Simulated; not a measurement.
# Timings for Li5H6: PBEsol and r²SCAN

Li5H6 has 11 atoms, and is taken here as neutral and with spin multiplicity 4, which need not be its ground state. A geometry optimisation at the r²SCAN-D4/def2-TZVP level (106 basis functions) finished in 85 s, on 4 threads of an Arm Neoverse V2. Every run below took under five minutes.

Neighbour distances at the start: Li–Li 2.48 to 2.84 Å, Li–H 1.79 to 1.87 Å, H–H 0.75 Å. No bond of normal length joins Li5H4 and H2, which come within 2.11 Å. Geometry optimisation, run with an electronic-structure code. Settings: def2-TZVP (106 functions); unrestricted; no search from other starts. r²SCAN-D4 took 85 s on 4 threads of an Arm Neoverse V2. Result: energy −41.07695 hartree, dipole 3.16 D.

The geometry is the same as at the start above. Single point with forces, computed with an electronic-structure code. Settings: def2-TZVP (106 functions); unrestricted; no search from other starts. PBEsol-D3(BJ)-ATM took 2.0 s on 4 threads of an Arm Neoverse V2. Result: energy −40.53091 hartree, dipole 3.25 D.

The r²SCAN-D4 run was launched with `dft run in.yaml --threads 4 --pin off --events-out ev --progress --plain --max-ram 3916MiB`.

Each time is the wall time of a single run on a shared host, where other jobs can slow it. The program was a development build of December 2026, and later builds may differ in speed. The results hold for the settings shown, and need not be converged.
